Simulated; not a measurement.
# Ga32Al32N64 at 2 levels of theory: results, times and hardware

The system is a supercell of composition Ga32Al32N64. A run at the HSE06 level (128 atoms, 1×1×1 k mesh) took 2.9 min, on 16 threads of an Intel Xeon Platinum 8259CL (Cascade Lake). Every run below took under five minutes.

Cell: 128 atoms, edges of 12.602, 12.602 and 10.165 Å, angles of 90°, 90° and 120°, 10.92 Å³ per atom. Single point with forces and field gradients, computed with an electronic-structure code. Settings: plane waves to 420 eV with PAW; a 1×1×1 k mesh; no spin polarisation. HSE06 took 2.9 min on 16 threads of an Intel Xeon Platinum 8259CL (Cascade Lake). Result: gap 4.29 eV, largest force 0.132 eV/Å.

Starting cell: 128 atoms, edges of 12.602, 12.602 and 10.165 Å, angles of 90°, 90° and 120°, 10.92 Å³ per atom. Its atoms' positions may differ from those above. Relaxation of the atoms, computed with an electronic-structure code. Further output: field gradients. Settings: plane waves to 420 eV with PAW; a 1×1×1 k mesh; no spin polarisation. PBE took 41 s on 8 threads of an Intel Xeon Platinum 8375C (Ice Lake). Result: gap 2.95 eV.

The HSE06 run was launched with `dft run input.yaml --threads 16 --pin off --max-ram 45056MiB --backend cpu --events-out ev --progress --plain --runs-dir out`.

Times are wall-clock times, each measured once on a shared host, where other jobs can slow it. The program was a development build of December 2026, and later builds may differ in speed. Gaps lie between the cell's highest filled and lowest empty level on the k mesh. Results belong to these settings; their convergence is not shown here.
